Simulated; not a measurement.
# The cost of calculations on Si5C3

The system is a crystal of composition Si5C3. A run at the r²SCAN level (8 atoms, 10×10×4 k mesh) finished in 32 s, on 1 thread of an Arm Neoverse V1. Every run below took under a minute.

Cell: 8 atoms, space group P-4m2, edges of 3.212, 3.212 and 9.579 Å, angles of 90°, 12.35 Å³ per atom. Single points with forces and stress, computed with an electronic-structure code. Settings: no spin polarisation. Each run used 1 thread of an Arm Neoverse V1.
- PBE (plane waves to 420 eV with PAW; 6×6×2 mesh): 4.3 s; no gap, pressure 0.1 GPa, largest force 0.177 eV/Å
- r²SCAN (plane waves to 500 eV with PAW; 10×10×4 mesh): 32 s; no gap, pressure −2.4 GPa, largest force 0.209 eV/Å

No ratio is drawn from the two times, since the runs differ in settings.

The r²SCAN run was launched with `dft run input.yaml --threads 1 --pin off --max-ram 2560MiB --backend cpu --events-out ev --progress --plain --runs-dir out`.

Times are wall-clock times, each measured once on a shared host, where other jobs can slow it. The times of the program are those of a development build of December 2026. Results belong to these settings; their convergence is not shown here.
